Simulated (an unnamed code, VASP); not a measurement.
# LuGaF6 at 2 levels of theory: results, times and hardware

The system is a crystal of composition LuGaF6. A relaxation of cell and atoms at the r²SCAN+rVV10 level (8 atoms, 6×6×6 k mesh) finished in 72 min in VASP, with 1 MPI rank on an AMD EPYC (Zen 5).

Starting cell: 8 atoms, space group R-3m, edges of 4.459 Å, angles of 97°, 10.82 Å³ per atom. Relaxation of cell and atoms, computed with VASP 6.6.1. Settings: plane waves to 660 eV with PAW (F, Ga_d, Lu); a 6×6×6 k mesh; no spin polarisation. r²SCAN+rVV10 took 72 min with 1 MPI rank on an AMD EPYC (Zen 5). Result: relaxed volume 10.71 Å³/atom, gap 6.33 eV.

The time of r²SCAN+rVV10 includes a first relaxation with PBE, which took 12 min.

Starting cell: 8 atoms, space group P1, edges of 4.411, 4.484 and 4.471 Å, angles of 96.4°, 98.3° and 96.3°, 10.78 Å³ per atom. Relaxation of cell and atoms, computed with the unnamed code. Settings: plane waves to 420 eV with PAW; a 4×4×4 k mesh; no spin polarisation; PBEsol. Result: relaxed volume 13.42 Å³/atom, gap 5.95 eV.

Each step of the r²SCAN+rVV10 run was launched with `mpirun -np 1 vasp_std > vasp.out`.

Times are wall-clock times, each measured once on a shared host, where other jobs can slow it. Gaps are read on the k mesh, which can miss the band edges. The results hold for the settings shown, and need not be converged.
